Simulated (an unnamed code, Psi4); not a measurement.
# The cost of calculations on CH2BCl

CH2BCl has 5 atoms, and is taken here with a charge of −1 and with spin multiplicity 2.

Neighbour distances: C–Cl 1.63 Å, B–C 1.47 Å, B–H 1.17 to 1.18 Å. Single points, run with the unnamed code. Settings: STO-3G (21 functions); unrestricted. Each run used 1 thread of an Arm Neoverse V2.

| Method | Energy (hartree) | Correlation energy (hartree) | Wall time | Notes |
| --- | --- | --- | --- | --- |
| BLYP | −518.24675 | – | 1.6 s |  |
| PBE | −518.04247 | – | 1.6 s |  |
| r²SCAN | −518.30016 | – | 4.5 s |  |
| HF | −517.28209 | – | 0.12 s |  |
| B3LYP | −518.34273 | – | 1.7 s |  |
| HSE06 | −518.11733 | – | 2.1 s |  |
| PBE0 | −518.12960 | – | 1.8 s |  |
| B2PLYP | −518.05349 | – | 1.9 s | 7 frozen orbitals |
| MP2 | −517.35279 | −0.07070 | 0.14 s | 7 frozen orbitals |
| RPA@PBE | −517.45084 | −0.19302 | 2.0 s | 7 frozen orbitals |
| CCSD(T) | −517.39757 | −0.11548 | 0.28 s | 7 frozen orbitals |
| CCSDT | −517.39851 | −0.11643 | 0.94 s | 7 frozen orbitals |
| CCSDT(Q) | −517.39867 | −0.11659 | 1.3 s | 7 frozen orbitals |
| CCSDTQ | −517.39863 | −0.11654 | 71 s | 7 frozen orbitals |
| full CI | −517.39865 | – | 55 s | 7 frozen orbitals |

No ratio to PBE is drawn for the higher levels, because of different settings or searches for a lower state. ⟨S²⟩ of the unrestricted determinant reaches 1.15, against 0.75 for a pure spin state. CCSDTQ lies 1.06 millihartree below CCSD(T). The T1 diagnostic reaches 0.050, so coupled cluster is less dependable here than usual.

The geometry is the same as above. Single points, computed with Psi4 1.11. Settings: aug-cc-pVDZ (91 functions); unrestricted.

| Method | Energy (hartree) | Correlation energy (hartree) | Notes |
| --- | --- | --- | --- |
| PBE | −524.01292 | – |  |
| r²SCAN | −524.22504 | – |  |
| HSE06 | −524.08283 | – |  |
| B2PLYP | −524.07432 | – | 7 frozen orbitals; density fitting for correlation |
| MP3 | −523.52986 | −0.39191 | 7 frozen orbitals |

The highest filled level lies above zero in at least one run, where the extra charge is then held only by the finite basis. ⟨S²⟩ of the unrestricted determinant reaches 1.01, against 0.75 for a pure spin state.

The MP3/aug-cc-pVDZ run was launched with `python run.py`.

Each time is the wall time of a single run on a host shared with other jobs, which makes it rough. The unnamed code was a development build of December 2026, and later builds may differ in speed. Unless noted, its times include a search for a lower state from other starts. The results hold for the settings shown, and need not be converged.
